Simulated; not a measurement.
# C3H4N at 6 levels of theory: results, times and hardware

C3H4N has 8 atoms, and is taken here with a charge of −1 and with spin multiplicity 1. A run at the CCSD(T)/def2-TZVPPD level (216 basis functions) needed 1.8 min, on 2 threads of an Arm Neoverse V1.

Neighbour distances: C–N 1.49 Å, C–C 1.24 to 1.46 Å, N–H 1.02 Å, C–H 1.10 Å. Single points, computed with an electronic-structure code. Settings: def2-TZVPPD (216 functions). Each one ran with 2 threads of an Arm Neoverse V1.

| Method | Energy (hartree) | Correlation energy (hartree) | HOMO–LUMO gap (eV) | Wall time | Notes |
| --- | --- | --- | --- | --- | --- |
| PBE-D4 | −171.23920 | – | – | 3.1 s |  |
| r²SCAN-D4 | −171.35006 | – | – | 6.0 s |  |
| B3LYP-D4 | −171.47161 | – | – | 4.2 s |  |
| PBE0-D4 | −171.24711 | – | 4.95 | 3.9 s |  |
| ωB97M-V | −171.38619 | – | – | 13 s |  |
| CCSD(T) | −171.09446 | −0.75673 | – | 1.8 min | 4 frozen orbitals |

With matching settings and hardware, r²SCAN-D4 took about 1.9 times as long as PBE-D4, ωB97M-V about 4.0 times and CCSD(T) about 34 times.

The CCSD(T) run was launched with `dft run in.yaml --threads 2 --pin off --events-out ev --progress --plain --max-ram 4352MiB`.

Each time is the wall time of a single run on a shared host, where other jobs can slow it. The times of the program are those of a development build of December 2026. Unless noted, its times include a search for a lower state from other starts. Results belong to these settings; their convergence is not shown here.
